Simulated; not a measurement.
# How long does r²SCAN take for LaCl?

The system is a crystal of composition LaCl. A run at the r²SCAN level (2 atoms, 12×12×10 k mesh) took 29 s, on 1 thread of an Intel Xeon Platinum 8175M (Skylake).

Cell: 2 atoms, space group P-6m2, edges of 3.686, 3.686 and 4.534 Å, angles of 90°, 90° and 120°, 26.67 Å³ per atom. Single points with forces and stress, computed with an electronic-structure code. Settings: a 12×12×10 k mesh; no spin polarisation. Each run used 1 thread of an Intel Xeon Platinum 8175M (Skylake).
- PBE (plane waves to 420 eV with PAW; also bands on a path, DOS, Bader charges, populations and fields on a grid): 50 s; no gap, pressure 0.0 GPa
- r²SCAN (plane waves to 500 eV with PAW): 29 s; no gap, pressure −0.2 GPa

No ratio is drawn from the two times, since the runs differ in settings.

The r²SCAN run was launched with `dft run input.yaml --threads 1 --pin off --max-ram 2560MiB --backend cpu --events-out ev --progress --plain --runs-dir out`.

Each time is the wall time of a single run on a host shared with other jobs, which makes it rough. The times of the program are those of a development build of December 2026. Results belong to these settings; their convergence is not shown here.
